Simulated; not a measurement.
# How long does r²SCAN0 take for CH5BFNOSi?

CH5BFNOSi has 11 atoms, and is taken here with a charge of −1 and with spin multiplicity 2. A run at the r²SCAN0-D4/STO-3G level (39 basis functions) took 2.1 s, on 4 threads of an Arm Neoverse V1.

Neighbour distances include: Si–F 1.61 Å, Si–C 1.92 Å, B–Si 2.02 Å, C–O 1.53 Å. Single point with forces, run with an electronic-structure code. Settings: STO-3G (39 functions); unrestricted. r²SCAN0-D4 took 2.1 s on 4 threads of an Arm Neoverse V1. Result: energy −577.58898 hartree.

Another geometry was used too. Neighbour distances include: Si–F 1.48 Å, Si–C 2.05 Å, B–Si 1.65 Å, C–O 1.73 Å. No bond of normal length joins CH3BFNOSi, H and H, which come within 1.55 Å. The geometry need not be a minimum. Single point with forces, computed with an electronic-structure code. Settings: 6-31G* (98 functions); unrestricted. PBE-D3(BJ)-ATM took 3.0 s on 4 threads of an Arm Neoverse V1. Result: energy −583.92268 hartree.

The r²SCAN0-D4/STO-3G run was launched with `dft run in.yaml --threads 4 --pin off --events-out ev --progress --plain --max-ram 10444MiB`.

Each time is the wall time of a single run on a shared host, where other jobs can slow it. The program was a development build of December 2026, and later builds may differ in speed. Unless noted, its times include a search for a lower state from other starts. The results hold for the settings shown, and need not be converged.
